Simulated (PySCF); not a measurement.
# C2N2S2Tb: results and run times by method

C2N2S2Tb has 7 atoms, and is taken here with a charge of +2 and with spin multiplicity 1. A run at the TPSSh level (122 basis functions) needed 12 s in PySCF, on 2 threads of an Intel Xeon 6975P-C (Granite Rapids), building on an earlier run.

Neighbour distances: Tb–N 1.95 Å, Tb–C 3.20 Å, C–S 1.53 Å, C–N 1.25 Å. Single points with forces, run with PySCF 2.14.0. Settings: Tb lcecp-2-SVP with ECP53, N def2-SVP, C def2-SVP, S def2-SVP (122 functions); density fitting; 7 f electrons in the core, outside the multiplicity; started from an earlier run. Each run used 2 threads of an Intel Xeon 6975P-C (Granite Rapids).
- PBE: 8.9 s; energy −1023.94215 hartree, HOMO–LUMO gap 1.87 eV
- TPSSh: 12 s; energy −1024.49485 hartree, HOMO–LUMO gap 2.77 eV

No ratio is drawn from the two times, because of a start from an earlier run.

The TPSSh run was launched with `OMP_NUM_THREADS=2 python run.py`.

Times are wall-clock times, each measured once on a host shared with other jobs, which makes it rough. The results hold for the settings shown, and need not be converged.
